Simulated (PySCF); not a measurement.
# How long does TPSSh take for CH5BiO2?

CH5BiO2 has 9 atoms, and is taken here as neutral and with spin multiplicity 1. A run at the TPSSh level (93 basis functions) needed 6.9 s in PySCF, on 2 threads of an Arm Neoverse V1, building on an earlier run. Every run below took under ten seconds.

Neighbour distances: Bi–O 2.14 Å, C–Bi 2.27 Å, O–H 0.98 Å, C–H 1.11 Å. Single points with forces, run with PySCF 2.14.0. Settings: Bi def2-SVP with ECP60, C def2-SVP, H def2-SVP, O def2-SVP (93 functions); density fitting; started from an earlier run. Each run used 2 threads of an Arm Neoverse V1.
- BP86: 4.6 s; energy −406.20895 hartree, HOMO–LUMO gap 4.25 eV, dipole 3.29 D
- TPSS: 7.5 s; energy −406.00978 hartree, HOMO–LUMO gap 4.40 eV, dipole 3.37 D
- TPSSh: 6.9 s; energy −405.98331 hartree, HOMO–LUMO gap 5.20 eV, dipole 3.51 D
- ωB97X: 5.4 s; energy −406.02722 hartree, HOMO–LUMO gap 10.32 eV, dipole 3.87 D

No ratio to BP86 is drawn for TPSS, TPSSh or ωB97X, because of a start from an earlier run.

The TPSSh run was launched with `OMP_NUM_THREADS=2 python run.py`.

Times are wall-clock times, each measured once on a shared host, where other jobs can slow it. The results hold for the settings shown, and need not be converged.
